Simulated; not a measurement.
# The cost of calculations on ZnH2OClF

ZnH2OClF has 6 atoms, and is taken here as neutral and with spin multiplicity 1. A geometry optimisation at the PBE0/def2-SVP level (87 basis functions) finished in 24 s, on 2 threads of an Arm Neoverse V1. Every run below took under a minute.

Neighbour distances at the start: Zn–Cl 2.09 Å, Zn–F 1.77 Å, O–H 0.96 to 0.97 Å. No bond of normal length joins ZnClF and H2O, which come within 2.18 Å. Geometry optimisation, computed with an electronic-structure code. Settings: def2-SVP (87 functions). PBE0 took 24 s on 2 threads of an Arm Neoverse V1. Result: energy −2414.85154 hartree, dipole 3.81 D.

Neighbour distances at the start: Zn–Cl 2.11 Å, Zn–F 1.78 Å, O–H 0.98 Å. No bond of normal length joins ZnClF and H2O, which come within 2.18 Å. Geometry optimisation, run with an electronic-structure code. Settings: def2-SVP (87 functions). BLYP took 16 s on 2 threads of an AMD EPYC 7R13 (Zen 3). Result: energy −2415.46306 hartree, dipole 3.24 D.

The PBE0 run was launched with `dft run input.yaml --threads 2 --pin off --max-ram 3072MiB --backend cpu --events-out ev --progress --plain --runs-dir out`.

Each time is the wall time of a single run on a host shared with other jobs, which makes it rough. The program was a development build of December 2026, and later builds may differ in speed. Unless noted, its times include a search for a lower state from other starts. The results hold for the settings shown, and need not be converged.
